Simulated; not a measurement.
# How long does CCSD(T) take for C2H4AlF?

C2H4AlF has 8 atoms, and is taken here as neutral and with spin multiplicity 1. A run at the CCSD(T)/def2-TZVPP level (191 basis functions) took 59 s, on 2 threads of an Arm Neoverse V1.

Neighbour distances include: Al–C 2.28 Å, C–F 1.33 Å, C–C 1.36 Å, Al–H 1.66 Å. Single points, computed with an electronic-structure code. Settings: def2-TZVPP (191 functions). Hardware for each run: 2 threads of an Arm Neoverse V1.

| Method | Energy (hartree) | Correlation energy (hartree) | HOMO–LUMO gap (eV) | Wall time | Notes |
| --- | --- | --- | --- | --- | --- |
| PBE-D4 | −420.56301 | – | – | 2.2 s |  |
| r²SCAN-D4 | −420.77331 | – | – | 4.4 s |  |
| B3LYP-D4 | −420.92868 | – | – | 3.1 s |  |
| PBE0-D4 | −420.58741 | – | 4.14 | 2.8 s |  |
| ωB97M-V | −420.80660 | – | – | 9.5 s |  |
| CCSD(T) | −420.12535 | −0.71832 | – | 59 s | 8 frozen orbitals |

On like hardware and at like settings, r²SCAN-D4 took about 2.0 times as long as PBE-D4, ωB97M-V about 4.3 times and CCSD(T) about 26 times.

The CCSD(T) run was launched with `dft run in.yaml --threads 2 --pin off --events-out ev --progress --plain --max-ram 4352MiB`.

Each time is the wall time of a single run on a host shared with other jobs, which makes it rough. The program was a development build of December 2026, and later builds may differ in speed. Unless noted, its times include a search for a lower state from other starts. The results hold for the settings shown, and need not be converged.
